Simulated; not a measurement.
# CuGeO: results and run times by method

CuGeO has 3 atoms, and is taken here with a charge of +1 and with spin multiplicity 3, which need not be its ground state. A run at the r²SCAN-D4/def2-SVP level (77 basis functions) took 3.9 s, on 2 threads of an Intel Xeon Platinum 8259CL (Cascade Lake). Every run below took under a minute.

Neighbour distances: Cu–Ge 2.54 Å, Ge–O 1.82 Å, Cu–O 1.72 Å. Single points, computed with an electronic-structure code. Settings: unrestricted. Each run used 2 threads of an Intel Xeon Platinum 8259CL (Cascade Lake).

| Method | Basis | Energy (hartree) | Wall time | Notes |
| --- | --- | --- | --- | --- |
| r²SCAN-D4 | def2-SVP (77 functions) | −3791.78417 | 3.9 s | no search from other starts |
| HF | STO-3G (41 functions) | −3745.92142 | 11 s |  |

No cost ratio is given, since the runs differ in settings. ⟨S²⟩ of the unrestricted determinant reaches 2.59, against 2.00 for a pure spin state.

The r²SCAN-D4/def2-SVP run was launched with `dft run input.yaml --threads 2 --pin off --max-ram 4350MiB --events-out events.jsonl --progress --plain --runs-dir runs`.

Each time is the wall time of a single run on a shared host, where other jobs can slow it. The program was a development build of December 2026, and later builds may differ in speed. Unless noted, its times include a search for a lower state from other starts. The results hold for the settings shown, and need not be converged.
